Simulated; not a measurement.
How long does CCSD(T) take for C3H8Cl2FHfN?

C3H8Cl2FHfN (SMILES CC(C)[NH][Hf]([F])([Cl])[Cl]) has 16 atoms, and is taken here as neutral and with spin multiplicity 1. A run at the CCSD(T)/def2-TZVPP level (407 basis functions) finished in 30 s, on one NVIDIA H100 GPU and 2 threads of an AMD EPYC 7R13 (Zen 3).

Neighbour distances include: Hf–Cl 2.35 to 2.36 Å, Hf–F 1.90 Å, Hf–N 2.00 Å, C–N 1.46 Å. Single points, computed with an electronic-structure code. Settings: core potential. Each one ran with one NVIDIA H100 GPU and 2 threads of an AMD EPYC 7R13 (Zen 3).

Method      Basis                       Energy (hartree)  Correlation energy (hartree)  HOMO–LUMO gap (eV)  Wall time  Notes
BLYP-D4     def2-TZVPP (407 functions)  −1242.50636       –                             4.14                2.2 s
revPBE-D4   def2-TZVPP (407 functions)  −1242.42631       –                             4.17                2.7 s
B97M-V      def2-TZVPP (407 functions)  −1242.33487       –                             4.73                5.5 s
r²SCAN      def2-TZVPP (407 functions)  −1242.42269       –                             –                   8.6 s
HSE06-D4    def2-TZVPP (407 functions)  −1241.95967       –                             5.55                3.7 s
PBE0-D4     def2-TZVPP (407 functions)  −1241.99138       –                             6.33                2.1 s
r²SCANh-D4  def2-TZVPP (407 functions)  −1242.39330       –                             5.42                2.4 s
B2PLYP      def2-TZVPP (407 functions)  −1242.03104       –                             –                   3.1 s      15 frozen orbitals
MP2         def2-QZVPP (746 functions)  −1240.96632       −1.84649                      –                   7.0 s      15 frozen orbitals
RPA@PBE     def2-TZVPP (407 functions)  −1241.64596       −2.67206                      –                   4.2 s      15 frozen orbitals
CCSD(T)     def2-TZVPP (407 functions)  −1240.89795       −1.81671                      –                   30 s       15 frozen orbitals

No ratio to BLYP-D4/def2-TZVPP is drawn for the higher levels, because of different settings or a GPU on a shared host.

The CCSD(T)/def2-TZVPP run was launched with:
    dft run in.yaml --threads 2 --pin off --events-out ev --progress --plain --max-ram 20480MiB --backend cuda --devices 0, --max-vram 18GiB

Each time is the wall time of a single run on a shared host, where other jobs can slow it. Other jobs may have used the GPU too. The times of the program are those of a development build of December 2026. Unless noted, its times include a search for a lower state from other starts. Results belong to these settings; their convergence is not shown here.
